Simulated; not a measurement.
# GeSi3H at 4 levels of theory: results, times and hardware

GeSi3H (SMILES [SiH]1[Si]2=[Ge]=[Si]12) has 5 atoms, and is taken here as neutral and with spin multiplicity 2. A run at the CCSD(T)/def2-SVP level (91 basis functions) needed 11 s, on 2 threads of an AMD EPYC 7R43 (Zen 3). Every run below took under a minute.

Neighbour distances: Ge–Si 2.35 Å, Si–Si 2.28 to 2.49 Å, Si–H 1.50 Å. Single points, computed with an electronic-structure code. Settings: unrestricted. Each run used 2 threads of an AMD EPYC 7R43 (Zen 3).

| Method | Basis | Energy (hartree) | Correlation energy (hartree) | Dipole (D) | Wall time | Notes |
| --- | --- | --- | --- | --- | --- | --- |
| PBE0 | def2-TZVPD (192 functions) | −2945.42702 | – | 0.53 | 19 s | also forces |
| MP2 | def2-TZVPP (188 functions) | −2943.24110 | −0.56152 | – | 22 s | 24 frozen orbitals |
| CCSD(T) | def2-SVP (91 functions) | −2942.64512 | −0.53164 | – | 11 s | 24 frozen orbitals |

No ratio to PBE0/def2-TZVPD is drawn for MP2/def2-TZVPP or CCSD(T)/def2-SVP, since the runs differ in settings.

Another geometry was used too. Neighbour distances: Ge–Si 2.35 Å, Si–Si 2.32 to 2.60 Å, Si–H 1.51 Å. Single point, run with an electronic-structure code. Settings: def2-SVP (91 functions); unrestricted; no search from other starts. r²SCAN-D4 took 4.5 s on 2 threads of an AMD EPYC 7R43 (Zen 3). Result: energy −2945.40918 hartree.

The CCSD(T)/def2-SVP run was launched with `dft run input.yaml --threads 2 --pin off --max-ram 4350MiB --events-out events.jsonl --progress --plain --runs-dir runs`.

Times are wall-clock times, each measured once on a shared host, where other jobs can slow it. The times of the program are those of a development build of December 2026. Unless noted, its times include a search for a lower state from other starts. The results hold for the settings shown, and need not be converged.
